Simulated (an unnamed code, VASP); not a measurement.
# Y2CdO4 at 2 levels of theory: results, times and hardware

The system is a crystal of composition Y2CdO4. A relaxation of cell and atoms at the r²SCAN+rVV10 level (7 atoms, 6×6×6 k mesh) needed 65 s in the unnamed code, on 4 threads of an Intel Xeon Platinum 8488C (Sapphire Rapids).

Starting cell: 7 atoms, space group I-42m, edges of 6.136 Å, angles of 129°, 129° and 75°, 19.40 Å³ per atom. Relaxation of cell and atoms, run with the unnamed code. Settings: plane waves to 500 eV with PAW; a 6×6×6 k mesh; no spin polarisation. r²SCAN+rVV10 took 65 s on 4 threads of an Intel Xeon Platinum 8488C (Sapphire Rapids). Result: relaxed volume 19.14 Å³/atom, gap 2.84 eV.

Another cell: 7 atoms, space group I-42m, edges of 6.132, 6.130 and 6.130 Å, angles of 128.9°, 129° and 75.1°, 19.39 Å³ per atom. Single point with forces and stress, run with VASP 6.6.1. Settings: plane waves to 600 eV with PAW (Cd, O, Y_sv); a 6×6×6 k mesh; no spin polarisation; PBEsol. Result: gap 2.44 eV, pressure 0.2 GPa, largest force 0.097 eV/Å.

The r²SCAN+rVV10 run was launched with `dft run input.yaml --threads 4 --pin off --max-ram 4608MiB --backend cpu --events-out ev --progress --plain --runs-dir out`.

Each time is the wall time of a single run on a host shared with other jobs, which makes it rough. The unnamed code was a development build of December 2026, and later builds may differ in speed. Gaps are read on the k mesh, which can miss the band edges. The results hold for the settings shown, and need not be converged.
